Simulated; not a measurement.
# The cost of calculations on C2H11GeNSi

C2H11GeNSi (SMILES C[Si](C)(N)[GeH3]) has 16 atoms, and is taken here as neutral and with spin multiplicity 1. A run at the CCSD(T)/def2-SVP level (147 basis functions) needed 91 s, on 2 threads of an Intel Xeon at 2.5 GHz (Skylake/Cascade Lake). Every run below took under five minutes.

Neighbour distances include: Ge–Si 2.41 Å, Si–N 1.76 Å, Si–C 1.89 Å, Ge–H 1.56 Å. Single points, run with an electronic-structure code. Each one ran with 2 threads of an Intel Xeon at 2.5 GHz (Skylake/Cascade Lake).

| Method | Basis | Energy (hartree) | Correlation energy (hartree) | Wall time | Notes |
| --- | --- | --- | --- | --- | --- |
| MP2 | def2-TZVPP (337 functions) | −2501.97199 | −0.96728 | 42 s | 17 frozen orbitals |
| CCSD(T) | def2-SVP (147 functions) | −2501.36970 | −0.89085 | 91 s | 17 frozen orbitals |

No ratio is drawn from the two times, since the runs differ in settings.

Another geometry was used too. Neighbour distances include: Ge–Si 2.37 Å, Si–N 1.73 Å, Si–C 1.90 Å, Ge–H 1.50 to 1.51 Å. Single point, computed with an electronic-structure code. Settings: def2-SVP (147 functions); no search from other starts. r²SCAN-D4 took 6.0 s on 2 threads of an Intel Xeon at 2.5 GHz (Skylake/Cascade Lake). Result: energy −2503.55699 hartree, HOMO–LUMO gap 6.07 eV.

The CCSD(T)/def2-SVP run was launched with `dft run input.yaml --threads 2 --pin off --max-ram 5220MiB --events-out events.jsonl --progress --plain --runs-dir runs`.

Times are wall-clock times, each measured once on a host shared with other jobs, which makes it rough. The program was a development build of December 2026, and later builds may differ in speed. Unless noted, its times include a search for a lower state from other starts. Results belong to these settings; their convergence is not shown here.
